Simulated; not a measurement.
# Timings for InGaNH5O: B2PLYP and B2GP-PLYP

InGaNH5O has 9 atoms, and is taken here with a charge of +1 and with spin multiplicity 2. A run at the B2GP-PLYP/def2-SVPD level (153 basis functions) finished in 31 s, on 4 threads of an Arm Neoverse V1. Every run below took under a minute.

Neighbour distances include: In–N 2.03 Å, Ga–O 1.79 Å, Ga–N 1.82 Å, In–H 1.71 Å. Single point with forces, run with an electronic-structure code. Settings: def2-SVP (111 functions); unrestricted; core potential. B2PLYP (15 frozen orbitals) took 15 s on 4 threads of an Arm Neoverse V1. Result: energy −2246.53725 hartree.

Another geometry was used too. Neighbour distances include: In–N 2.13 Å, Ga–O 1.63 Å, Ga–N 1.96 Å, In–H 1.72 to 1.96 Å. The geometry need not be a minimum. Single point, run with an electronic-structure code. Settings: def2-SVPD (153 functions); unrestricted; core potential. B2GP-PLYP (15 frozen orbitals) took 31 s on 4 threads of an Arm Neoverse V1. Result: energy −2246.26969 hartree.

The B2GP-PLYP/def2-SVPD run was launched with `dft run in.yaml --threads 4 --pin off --events-out ev --progress --plain --max-ram 10444MiB`.

Times are wall-clock times, each measured once on a shared host, where other jobs can slow it. The program was a development build of December 2026, and later builds may differ in speed. Unless noted, its times include a search for a lower state from other starts. The results hold for the settings shown, and need not be converged.
